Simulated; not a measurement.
# Timings for CH4AlFN2: LDA, CCSD(T) and more

CH4AlFN2 (SMILES N=[C](N)[AlH][F]) has 9 atoms, and is taken here as neutral and with spin multiplicity 1. A run at the CCSD(T)/def2-TZVPP level (222 basis functions) finished in 2.6 min, on 2 threads of an Arm Neoverse V2. Every run below took under five minutes.

Neighbour distances include: Al–F 1.65 Å, Al–C 1.97 Å, C–N 1.28 to 1.37 Å, Al–H 1.58 Å. Single points, run with an electronic-structure code. Each run used 2 threads of an Arm Neoverse V2.

| Method | Basis | Energy (hartree) | Correlation energy (hartree) | HOMO–LUMO gap (eV) | Dipole (D) | Wall time | Notes |
| --- | --- | --- | --- | --- | --- | --- | --- |
| LDA | def2-TZVPP (222 functions) | −489.52605 | – | 3.09 | – | 1.6 s |  |
| BLYP-D4 | def2-TZVPP (222 functions) | −492.43599 | – | 3.21 | – | 2.9 s |  |
| B97M-V | def2-TZVPP (222 functions) | −492.35704 | – | 3.69 | – | 12 s |  |
| r²SCAN-D4 | def2-TZVPP (222 functions) | −492.31833 | – | 3.68 | 3.09 | 7.0 s | also forces |
| HSE06-D4 | def2-TZVPP (222 functions) | −492.06913 | – | 4.57 | – | 4.3 s |  |
| PBE0-D4 | def2-TZVPP (222 functions) | −492.08722 | – | 5.35 | – | 3.9 s |  |
| r²SCANh-D4 | def2-TZVPP (222 functions) | −492.30122 | – | 4.47 | – | 7.0 s |  |
| B2PLYP | def2-TZVPP (222 functions) | −492.18325 | – | – | – | 7.5 s | 9 frozen orbitals |
| MP2 | def2-QZVPP (418 functions) | −491.61822 | −0.96911 | – | – | 29 s | 9 frozen orbitals |
| RPA@PBE | def2-TZVPP (222 functions) | −491.98432 | −1.41566 | – | – | 8.5 s | 9 frozen orbitals |
| CCSD(T) | def2-TZVPP (222 functions) | −491.58530 | −0.95566 | – | – | 2.6 min | 9 frozen orbitals |

At the same numerical settings on the same kind of machine, B2PLYP/def2-TZVPP took about 4.7 times as long as LDA/def2-TZVPP, RPA@PBE/def2-TZVPP about 5.3 times and CCSD(T)/def2-TZVPP about 98 times. No ratio to LDA/def2-TZVPP is drawn for r²SCAN-D4/def2-TZVPP or MP2/def2-QZVPP, since the runs differ in settings.

The CCSD(T)/def2-TZVPP run was launched with `dft run in.yaml --threads 2 --pin off --events-out ev --progress --plain --max-ram 4352MiB`.

Times are wall-clock times, each measured once on a shared host, where other jobs can slow it. The program was a development build of December 2026, and later builds may differ in speed. Unless noted, its times include a search for a lower state from other starts. Results belong to these settings; their convergence is not shown here.
